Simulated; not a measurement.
# HfAu3SnGe: results and run times by method

The system is a crystal of composition HfAu3SnGe. A run at the r²SCAN level (6 atoms, 6×6×6 k mesh) needed 80 s, on 1 thread of an Arm Neoverse V1. Every run below took under five minutes.

Cell: 6 atoms, space group P3m1, edges of 5.461, 5.461 and 5.431 Å, angles of 90°, 90° and 120°, 23.38 Å³ per atom. Single points with forces and stress, computed with an electronic-structure code. Settings: a 6×6×6 k mesh; no spin polarisation. Each run used 1 thread of an Arm Neoverse V1.

| Method | Basis | Gap (eV) | Pressure (GPa) | Largest force (eV/Å) | Wall time | Notes |
| --- | --- | --- | --- | --- | --- | --- |
| PBE | PAW, 420 eV | none | 0.0 | 0.006 | 3.9 min | also bands on a path, DOS, Bader charges, populations and fields on a grid |
| r²SCAN | PAW, 500 eV | none | −2.5 | 0.187 | 80 s |  |

No ratio is drawn from the two times, since the runs differ in settings.

The r²SCAN run was launched with `dft run input.yaml --threads 1 --pin off --max-ram 2560MiB --backend cpu --events-out ev --progress --plain --runs-dir out`.

Each time is the wall time of a single run on a host shared with other jobs, which makes it rough. The times of the program are those of a development build of December 2026. Results belong to these settings; their convergence is not shown here.
